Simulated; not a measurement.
# FeSb at 2 levels of theory: results, times and hardware

The system is a crystal of composition FeSb. A run at the r²SCAN level (4 atoms, 12×12×6 k mesh) needed 3.3 min, on 1 thread of an Arm Neoverse V1.

Cell: 4 atoms, space group P4/nmm, edges of 3.176, 3.176 and 7.864 Å, angles of 90°, 19.83 Å³ per atom. Single points with forces, stress and populations, run with an electronic-structure code. Settings: a 12×12×6 k mesh; spin-polarised. Each one ran with 1 thread of an Arm Neoverse V1.
- PBE (plane waves to 420 eV with PAW; also bands on a path, DOS, Bader charges and fields on a grid): 2.6 min; no gap, pressure 0.0 GPa, largest force 0.006 eV/Å, net moment 4.94 μB
- r²SCAN (plane waves to 500 eV with PAW): 3.3 min; no gap, pressure 0.4 GPa, largest force 0.048 eV/Å, net moment 5.44 μB

No ratio is drawn from the two times, since the runs differ in settings.

The r²SCAN run was launched with `dft run input.yaml --threads 1 --pin off --max-ram 2560MiB --backend cpu --events-out ev --progress --plain --runs-dir out`.

Each time is the wall time of a single run on a host shared with other jobs, which makes it rough. The times of the program are those of a development build of December 2026. With spin, its times can include a search for a lower state. Some runs may not have reached the lowest state. Results belong to these settings; their convergence is not shown here.
